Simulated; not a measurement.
# What PBE and CCSD(T) cost for LiAlO2

LiAlO2 has 4 atoms, and is taken here with a charge of −1 and with spin multiplicity 2. A run at the CCSD(T)/def2-TZVPD level (140 basis functions) needed 86 s, on 2 threads of an Arm Neoverse N1, building on an earlier run. Every run below took under five minutes.

Neighbour distances: Al–O 1.61 to 1.65 Å, Li–O 1.65 Å. Single points, computed with an electronic-structure code. Settings: def2-TZVPD (140 functions); unrestricted. Hardware for each run: 2 threads of an Arm Neoverse N1.

| Method | Energy (hartree) | Correlation energy (hartree) | Wall time | Notes |
| --- | --- | --- | --- | --- |
| PBE-D4 | −400.29986 | – | 4.3 s | no search from other starts; started from an earlier run |
| r²SCAN-D4 | −400.50007 | – | 9.0 s | no search from other starts; started from an earlier run |
| PBE0-D4 | −400.30604 | – | 7.0 s |  |
| CCSD(T) | −399.89972 | −0.62784 | 86 s | 7 frozen orbitals; no search from other starts; started from an earlier run |

No ratio to PBE-D4 is drawn for r²SCAN-D4, PBE0-D4 or CCSD(T), because of different settings or a start from an earlier run. The highest filled level lies above zero in at least one run, where the extra charge is then held only by the finite basis.

The CCSD(T) run was launched with `dft run in.yaml --threads 2 --pin off --events-out ev --progress --plain --max-ram 4352MiB`.

Times are wall-clock times, each measured once on a host shared with other jobs, which makes it rough. The times of the program are those of a development build of December 2026. Unless noted, its times include a search for a lower state from other starts. The results hold for the settings shown, and need not be converged.
